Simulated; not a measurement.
What HF and r²SCAN cost for CH6BeSn

CH6BeSn (SMILES [BeH2-][SnH+][CH3]) has 9 atoms, and is taken here as neutral and with spin multiplicity 1. A run at the r²SCAN-D4/def2-SVP level (79 basis functions) took 2.5 s, on 1 thread of an Arm Neoverse V2.

Neighbour distances include: Sn–C 2.23 Å, Be–Sn 2.52 Å, Sn–H 1.85 Å, C–H 1.09 Å. Single points, computed with an electronic-structure code. Each run used 1 thread of an Arm Neoverse V2.

Method     Basis                    Energy (hartree)  Wall time  Notes
r²SCAN-D4  def2-SVP (79 functions)  −270.67407        2.5 s      no search from other starts; core potential
HF         STO-3G (43 functions)    −6018.57589       0.52 s

No cost ratio is given, since the runs differ in settings.

The r²SCAN-D4/def2-SVP run was launched with:
    dft run input.yaml --threads 1 --pin off --max-ram 2610MiB --events-out events.jsonl --progress --plain --runs-dir runs

Each time is the wall time of a single run on a host shared with other jobs, which makes it rough. The program was a development build of December 2026, and later builds may differ in speed. Unless noted, its times include a search for a lower state from other starts. Results belong to these settings; their convergence is not shown here.
